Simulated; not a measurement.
# The cost of calculations on RuZn15O16

The system is a supercell of composition RuZn15O16. A run at the HSE06 level (32 atoms, 1×1×1 shifted k mesh) finished in 2.4 min, on 8 threads of an Intel Xeon Platinum 8488C (Sapphire Rapids), building on an earlier run. Every run below took under five minutes.

Cell: 32 atoms, edges of 6.560, 6.560 and 10.588 Å, angles of 90°, 90° and 120°, 12.33 Å³ per atom. Single points with forces, computed with an electronic-structure code. Settings: a 1×1×1 shifted k mesh; spin-polarised; total moment held. Hardware for each run: 8 threads of an Intel Xeon Platinum 8488C (Sapphire Rapids).

| Method | Basis | Gap (eV) | Largest force (eV/Å) | Net moment (μB) | Wall time | Notes |
| --- | --- | --- | --- | --- | --- | --- |
| PBE | PAW (an earlier set), 550 eV | 0.29 | 0.013 | 2.00 | 12 s |  |
| r²SCAN | PAW (an earlier set), 500 eV | 0.76 | 0.357 | 2.00 | 16 s |  |
| HSE06 | PAW (an earlier set), 420 eV | 2.19 | 0.253 | 2.00 | 2.4 min | started from an earlier run; also populations, field gradients and analysis of states |

No ratio to PBE is drawn for r²SCAN or HSE06, since the runs differ in settings. At one k point in this cell, the results of HSE06 may be off.

The HSE06 run was launched with `dft run input.yaml --threads 8 --pin off --max-ram 18841MiB --backend cpu --events-out ev --progress --plain --runs-dir out`.

Each time is the wall time of a single run on a shared host, where other jobs can slow it. The times of the program are those of a development build of December 2026. With spin, its times can include a search for a lower state. Gaps lie between the cell's highest filled and lowest empty level on the k mesh. The 1×1×1 mesh is coarse, and a denser one would cost more. The results hold for the settings shown, and need not be converged.
